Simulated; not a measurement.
# How long does PBE0 take for B4Bi2?

B4Bi2 has 6 atoms, and is taken here with a charge of −1 and with spin multiplicity 2. A run at the PBE0-D4/def2-SVPD level (144 basis functions) finished in 8.2 s, on 4 threads of an Arm Neoverse V1. Every run below took under five minutes.

Neighbour distances: Bi–Bi 3.02 Å, B–Bi 2.23 to 2.50 Å, B–B 1.53 to 1.95 Å. Single points, run with an electronic-structure code. Settings: unrestricted; core potential. Each run used 4 threads of an Arm Neoverse V1.

| Method | Basis | Energy (hartree) | Wall time | Notes |
| --- | --- | --- | --- | --- |
| LDA | def2-TZVPPD | −527.02401 | 16 s |  |
| PBE-D4 | def2-TZVPPD | −528.56457 | 33 s |  |
| r²SCAN-D4 | def2-TZVPPD | −528.78537 | 82 s |  |
| B3LYP-D4 | def2-TZVPPD | −528.79444 | 33 s |  |
| PBE0-D4 | def2-SVPD (144 functions) | −528.40324 | 8.2 s |  |
| ωB97M-V | def2-TZVPPD | −528.44760 | 2.4 min |  |
| B2PLYP | def2-TZVPPD | −528.08151 | 2.6 min | 12 frozen orbitals |

No ratio to PBE-D4/def2-TZVPPD is drawn for the higher levels, because of different settings or searches for a lower state.

The PBE0-D4/def2-SVPD run was launched with `dft run input.yaml --threads 4 --pin off --max-ram 10240MiB --backend cpu --events-out ev --progress --plain --runs-dir out`.

Each time is the wall time of a single run on a host shared with other jobs, which makes it rough. The times of the program are those of a development build of December 2026. Unless noted, its times include a search for a lower state from other starts. Results belong to these settings; their convergence is not shown here.
